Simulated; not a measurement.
# How long does CCSD(T) take for C2H3OSi?

C2H3OSi has 7 atoms, and is taken here with a charge of −1 and with spin multiplicity 1. A run at the CCSD(T)/def2-TZVPPD level (213 basis functions) took 1.7 min, on 2 threads of an Arm Neoverse V1.

Neighbour distances: Si–C 1.72 Å, C–O 1.23 to 1.45 Å, Si–H 1.53 Å, C–H 1.09 to 1.10 Å. Single points, computed with an electronic-structure code. Settings: def2-TZVPPD (213 functions). Each one ran with 2 threads of an Arm Neoverse V1.

| Method | Energy (hartree) | Correlation energy (hartree) | HOMO–LUMO gap (eV) | Wall time | Notes |
| --- | --- | --- | --- | --- | --- |
| PBE-D4 | −442.34909 | – | – | 2.8 s |  |
| r²SCAN-D4 | −442.55186 | – | – | 6.0 s |  |
| B3LYP-D4 | −442.69519 | – | – | 4.1 s |  |
| PBE0-D4 | −442.36078 | – | 3.65 | 3.8 s |  |
| ωB97M-V | −442.57686 | – | – | 14 s |  |
| CCSD(T) | −441.90719 | −0.75646 | – | 1.7 min | 8 frozen orbitals |

On like hardware and at like settings, r²SCAN-D4 took about 2.2 times as long as PBE-D4, ωB97M-V about 4.9 times and CCSD(T) about 37 times.

The CCSD(T) run was launched with `dft run in.yaml --threads 2 --pin off --events-out ev --progress --plain --max-ram 4352MiB`.

Each time is the wall time of a single run on a shared host, where other jobs can slow it. The times of the program are those of a development build of December 2026. Unless noted, its times include a search for a lower state from other starts. Results belong to these settings; their convergence is not shown here.
